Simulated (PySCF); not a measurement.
# The cost of calculations on C5H12N2

C5H12N2 has 19 atoms, and is taken here with a charge of +1 and with spin multiplicity 2. A run at the ωB97X-D3(BJ)/ma-def2-TZVP level (317 basis functions) finished in 70 s in PySCF, on 1 thread of an Arm Neoverse V1. Every run below took under five minutes.

Neighbour distances include: N–N 1.40 Å, C–N 1.45 Å, C–C 1.52 Å, N–H 1.02 to 1.03 Å. Single points, computed with PySCF 2.14.0 (with in-house routines). Settings: unrestricted; density fitting. Each run used 1 thread of an Arm Neoverse V1.

| Method | Basis | Energy (hartree) | Wall time |
| --- | --- | --- | --- |
| M06 | 6-311+G** (226 functions) | −306.76823 | 96 s |
| ωB97X-D3(BJ) | ma-def2-TZVP (317 functions) | −307.18795 | 70 s |

No ratio is drawn from the two times, since the runs differ in settings.

Times are wall-clock times, each measured once on a host shared with other jobs, which makes it rough. The results hold for the settings shown, and need not be converged.
